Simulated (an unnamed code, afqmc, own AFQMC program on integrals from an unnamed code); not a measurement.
# C2H6Ge: results and run times by method

C2H6Ge has 9 atoms, and is taken here as neutral and with spin multiplicity 1. A run at the CCSD(T)/def2-QZVPP level (383 basis functions) took 7.5 s in the unnamed code, on one NVIDIA H100 GPU and 1 thread of an AMD EPYC 7R13 (Zen 3).

Neighbour distances: Ge–C 1.77 to 1.94 Å, Ge–H 1.53 Å, C–H 1.09 to 1.10 Å. Single points, computed with the unnamed code.

| Method | Basis | Energy (hartree) | Correlation energy (hartree) | Wall time | Hardware | Notes |
| --- | --- | --- | --- | --- | --- | --- |
| PBE | def2-TZVP (146 functions) | −2156.36842 | – | 4.2 s | 1 thread, AMD EPYC 7R13 (Zen 3) | unrestricted |
| r²SCAN | def2-TZVP (146 functions) | −2156.73814 | – | 11 s | 1 thread, AMD EPYC 7R13 (Zen 3) | unrestricted |
| HF | def2-TZVP (146 functions) | −2154.56333 | – | 15 s | 1 × NVIDIA H100 + 1 thread, AMD EPYC 7R13 (Zen 3) | unrestricted |
| B3LYP | def2-TZVP (146 functions) | −2156.85413 | – | 7.0 s | 1 thread, AMD EPYC 7R13 (Zen 3) | unrestricted |
| PBE0 | def2-TZVP (146 functions) | −2156.43481 | – | 7.5 s | 1 thread, AMD EPYC 7R13 (Zen 3) | unrestricted |
| ωB97M-V | def2-TZVP (146 functions) | −2156.62632 | – | 19 s | 1 thread, AMD EPYC 7R13 (Zen 3) | unrestricted |
| B2PLYP | def2-TZVP (146 functions) | −2156.30168 | – | 14 s | 1 thread, AMD EPYC 7R13 (Zen 3) | 16 frozen orbitals; unrestricted |
| CCSD(T) | def2-TZVPP (194 functions) | −2155.09039 | −0.52714 | 1.5 s | 1 × NVIDIA H100 + 1 thread, AMD EPYC 7R13 (Zen 3) | 16 frozen orbitals |
| CCSD(T) | def2-QZVPP (383 functions) | −2155.16147 | −0.55204 | 7.5 s | 1 × NVIDIA H100 + 1 thread, AMD EPYC 7R13 (Zen 3) | 16 frozen orbitals |

No ratio to PBE/def2-TZVP is drawn for the higher levels, because of different hardware or settings or searches for a lower state. ⟨S²⟩ of the unrestricted determinant reaches 0.29, against 0.00 for a pure spin state.

The geometry is the same as above. Single point, run with afqmc (an in-house AFQMC program). Settings: def2-TZVP (146 functions); unrestricted; 18 correlated electrons; integrals made beforehand; AFQMC/CISD (phaseless, with the CISD trial state; statistical error 0.57 millihartree). Result: energy −2155.07510 hartree.

Neighbour distances at the start: Ge–C 1.89 to 1.92 Å, Ge–H 1.57 Å, C–H 1.06 to 1.17 Å. Geometry optimisation, computed with the unnamed code. Settings: def2-SVP (90 functions). PBE0 took 47 s on one NVIDIA H100 GPU and 1 thread of an AMD EPYC 7R13 (Zen 3). Result: energy −2156.08593 hartree, dipole 1.50 D.

The CCSD(T)/def2-QZVPP run was launched with `dft run in.yaml --threads 1 --pin off --events-out ev --progress --plain --max-ram 16896MiB --backend cuda --devices 0, --max-vram 18GiB`.

Each time is the wall time of a single run on a shared host, where other jobs can slow it. Other jobs may have used the GPU too. The times of the unnamed code are those of a development build of December 2026. Unless noted, its times include a search for a lower state from other starts. The results hold for the settings shown, and need not be converged.
